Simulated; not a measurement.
# How long does r²SCAN take for CH4SeSi2?

CH4SeSi2 (SMILES C=[SiH][Se]#[SiH]) has 8 atoms, and is taken here as neutral and with spin multiplicity 1. A run at the r²SCAN-D4/def2-SVP level (102 basis functions) needed 2.8 s, on 1 thread of an Intel Xeon Platinum 8375C (Ice Lake). Every run below took under ten seconds.

Neighbour distances: Si–Se 2.29 to 2.30 Å, Si–C 1.75 Å, Si–H 1.45 to 1.49 Å, C–H 1.07 to 1.08 Å. Single points, run with an electronic-structure code. Each one ran with 1 thread of an Intel Xeon Platinum 8375C (Ice Lake).
- r²SCAN-D4 (def2-SVP, 102 functions; no search from other starts): 2.8 s; energy −3020.40576 hartree
- HF (STO-3G, 45 functions): 0.53 s; energy −2984.39721 hartree

No cost ratio is given, since the runs differ in settings.

The r²SCAN-D4/def2-SVP run was launched with `dft run input.yaml --threads 1 --pin off --max-ram 2610MiB --events-out events.jsonl --progress --plain --runs-dir runs`.

Each time is the wall time of a single run on a host shared with other jobs, which makes it rough. The program was a development build of December 2026, and later builds may differ in speed. Unless noted, its times include a search for a lower state from other starts. Results belong to these settings; their convergence is not shown here.
